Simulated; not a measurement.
ScSiH3OCl2 at 11 levels of theory: results, times and hardware

ScSiH3OCl2 has 8 atoms, and is taken here as neutral and with spin multiplicity 1. A run at the CCSD(T)/def2-TZVPP level (263 basis functions) finished in 4.6 min, on 4 threads of an Arm Neoverse V1. Every run below took under five minutes.

Neighbour distances include: Sc–Cl 2.29 Å, Sc–Si 3.49 Å, Sc–O 1.85 Å, Si–O 1.64 Å. Single points, computed with an electronic-structure code. Hardware for each run: 4 threads of an Arm Neoverse V1.

Method      Basis                       Energy (hartree)  Correlation energy (hartree)  HOMO–LUMO gap (eV)  Dipole (D)  Wall time  Notes
BLYP-D4     def2-TZVPP (263 functions)  −2047.99305       –                             3.66                –           4.2 s
revPBE-D4   def2-TZVPP (263 functions)  −2047.63617       –                             3.89                –           3.8 s
B97M-V      def2-TZVPP (263 functions)  −2047.45374       –                             4.33                –           13 s
r²SCAN-D4   def2-TZVPP (263 functions)  −2047.82898       –                             4.40                1.79        8.0 s      also forces
HSE06-D4    def2-TZVPP (263 functions)  −2047.25162       –                             5.36                –           6.5 s
PBE0-D4     def2-TZVPP (263 functions)  −2047.28578       –                             6.14                –           5.5 s
r²SCAN0-D4  def2-TZVPP (263 functions)  −2047.79032       –                             6.54                –           9.5 s
B2PLYP      def2-TZVPP (263 functions)  −2047.39680       –                             –                   –           8.5 s      21 frozen orbitals
MP2         def2-QZVPP (450 functions)  −2045.87592       −1.13546                      –                   –           22 s       21 frozen orbitals
RPA@PBE     def2-TZVPP (263 functions)  −2046.27055       −1.68512                      –                   –           7.5 s      21 frozen orbitals
CCSD(T)     def2-TZVPP (263 functions)  −2045.81644       −1.12836                      –                   –           4.6 min    21 frozen orbitals

At the same numerical settings on the same kind of machine, B2PLYP/def2-TZVPP took about 2.0 times as long as BLYP-D4/def2-TZVPP, RPA@PBE/def2-TZVPP about 1.8 times and CCSD(T)/def2-TZVPP about 66 times. No ratio to BLYP-D4/def2-TZVPP is drawn for r²SCAN-D4/def2-TZVPP or MP2/def2-QZVPP, since the runs differ in settings.

The CCSD(T)/def2-TZVPP run was launched with:
    dft run in.yaml --threads 4 --pin off --events-out ev --progress --plain --max-ram 10444MiB

Times are wall-clock times, each measured once on a host shared with other jobs, which makes it rough. The program was a development build of December 2026, and later builds may differ in speed. Unless noted, its times include a search for a lower state from other starts. The results hold for the settings shown, and need not be converged.
